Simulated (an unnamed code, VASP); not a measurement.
# How long does HSE06 take for MgIn15O23?

The system is a supercell of composition MgIn15O23 with a charge of +1 per cell. A run at the HSE06 level (39 atoms, 1×1×1 shifted k mesh) needed 60 s in the unnamed code, on 8 threads of an Arm Neoverse V1.

Cell: 39 atoms, edges of 8.910 Å, angles of 109.5°, 13.96 Å³ per atom. Single points with forces, run with the unnamed code. Settings: no spin polarisation. Hardware for each run: 8 threads of an Arm Neoverse V1.
- LDA (plane waves to 420 eV with PAW (an earlier set); 1×1×1 shifted mesh): 3.8 s; gap 2.80 eV, largest force 0.319 eV/Å
- PBE (plane waves to 420 eV with PAW (an earlier set); 2×2×2 shifted mesh): 13 s; gap 1.93 eV, largest force 0.046 eV/Å
- r²SCAN (plane waves to 500 eV with PAW (an earlier set); 1×1×1 shifted mesh): 9.1 s; gap 3.25 eV, largest force 0.204 eV/Å
- HSE06 (plane waves to 420 eV with PAW (an earlier set); 1×1×1 shifted mesh): 60 s; gap 4.22 eV, largest force 0.353 eV/Å

On like hardware and at like settings, HSE06 took about 16 times as long as LDA. No ratio to LDA is drawn for r²SCAN, since the runs differ in settings. From LDA to HSE06 the gap goes from 2.80 to 4.22 eV.

Cell: 39 atoms, edges of 8.910 Å, angles of 109.5°, 13.96 Å³ per atom. Its atoms' positions may differ from those above. Single points with forces and stress, run with VASP 6.6.1. Settings: plane waves to 520 eV with PAW (In_d, Mg, O); a 1×1×1 k mesh; no spin polarisation.
- PBE: largest force 0.051 eV/Å
- PBE0 (PRECFOCK = Fast): largest force 0.312 eV/Å

The HSE06 run was launched with `dft run input.yaml --threads 8 --pin off --max-ram 18841MiB --backend cpu --events-out ev --progress --plain --runs-dir out`.

Times are wall-clock times, each measured once on a shared host, where other jobs can slow it. The times of the unnamed code are those of a development build of December 2026. Gaps lie between the cell's highest filled and lowest empty level on the k mesh. The 1×1×1 mesh is coarse, and a denser one would cost more. Results belong to these settings; their convergence is not shown here.
